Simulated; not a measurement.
# What HF and r²SCAN cost for AlBGeH4Cl2

AlBGeH4Cl2 has 9 atoms, and is taken here as neutral and with spin multiplicity 1. A run at the r²SCAN-D4/def2-SVP level (120 basis functions) needed 1.8 s, on 2 threads of an Intel Xeon 6975P-C (Granite Rapids).

Neighbour distances include: Ge–Cl 2.33 Å, B–Ge 2.11 Å, Al–Cl 2.03 to 2.18 Å, Al–H 1.54 to 1.73 Å. Single points, run with an electronic-structure code. Hardware for each run: 2 threads of an Intel Xeon 6975P-C (Granite Rapids).
- r²SCAN-D4 (def2-SVP, 120 functions; no search from other starts): 1.8 s; energy −3266.42428 hartree, HOMO–LUMO gap 1.88 eV
- HF (STO-3G, 54 functions): 0.34 s; energy −3226.74868 hartree

No cost ratio is given, since the runs differ in settings.

The r²SCAN-D4/def2-SVP run was launched with `dft run input.yaml --threads 2 --pin off --max-ram 4350MiB --events-out events.jsonl --progress --plain --runs-dir runs`.

Times are wall-clock times, each measured once on a shared host, where other jobs can slow it. The program was a development build of December 2026, and later builds may differ in speed. Unless noted, its times include a search for a lower state from other starts. The results hold for the settings shown, and need not be converged.
